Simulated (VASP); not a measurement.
# InTe4 at 2 levels of theory: results, times and hardware

The system is a crystal of composition InTe4. A run at the r²SCAN level (10 atoms, 6×6×4 k mesh) needed 34 min in VASP, with 1 MPI rank on an AMD EPYC (Zen 5).

Cell: 10 atoms, space group P4/mcc, edges of 6.333, 6.333 and 8.221 Å, angles of 90°, 32.97 Å³ per atom. Single points with forces and stress, run with VASP 6.6.1. Settings: a 6×6×4 k mesh; no spin polarisation.

| Method | Basis | Gap (eV) | Pressure (GPa) | Largest force (eV/Å) | Wall time | Hardware |
| --- | --- | --- | --- | --- | --- | --- |
| PBE | PAW (In_d, Te), 500 eV | none | 0.0 | 0.003 | 4.4 min | 1 MPI rank, Intel Xeon (Emerald Rapids) |
| r²SCAN | PAW (In_d, Te), 550 eV | none | −0.8 | 0.079 | 34 min | 1 MPI rank, AMD EPYC (Zen 5) |

No ratio is drawn from the two times, since the runs differ in hardware and settings. The time of r²SCAN includes a first step with PBE, which took 5.7 min.

Each step of the r²SCAN run was launched with `mpirun -np 1 vasp_std > vasp.out`.

Each time is the wall time of a single run on a host shared with other jobs, which makes it rough. Results belong to these settings; their convergence is not shown here.
